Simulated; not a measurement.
# Timings for BGeSiF: HF and r²SCAN

BGeSiF has 4 atoms, and is taken here as neutral and with spin multiplicity 1. A run at the r²SCAN-D4/def2-SVP level (78 basis functions) needed 4.8 s, on 1 thread of an Intel Xeon at 2.5 GHz (Skylake/Cascade Lake). Every run below took under ten seconds.

Neighbour distances: B–Ge 1.87 Å, Si–F 1.63 Å, B–Si 1.78 Å. Single points, run with an electronic-structure code. Each one ran with 1 thread of an Intel Xeon at 2.5 GHz (Skylake/Cascade Lake).

| Method | Basis | Energy (hartree) | HOMO–LUMO gap (eV) | Wall time | Notes |
| --- | --- | --- | --- | --- | --- |
| r²SCAN-D4 | def2-SVP (78 functions) | −2490.54380 | 2.14 | 4.8 s | no search from other starts |
| HF | STO-3G (37 functions) | −2459.49257 | – | 4.2 s |  |

No ratio is drawn from the two times, since the runs differ in settings. A busy host probably lengthened the runs of r²SCAN-D4/def2-SVP and HF/STO-3G.

The r²SCAN-D4/def2-SVP run was launched with `dft run input.yaml --threads 1 --pin off --max-ram 2610MiB --events-out events.jsonl --progress --plain --runs-dir runs`.

Times are wall-clock times, each measured once on a host shared with other jobs, which makes it rough. The times of the program are those of a development build of December 2026. Unless noted, its times include a search for a lower state from other starts. Results belong to these settings; their convergence is not shown here.
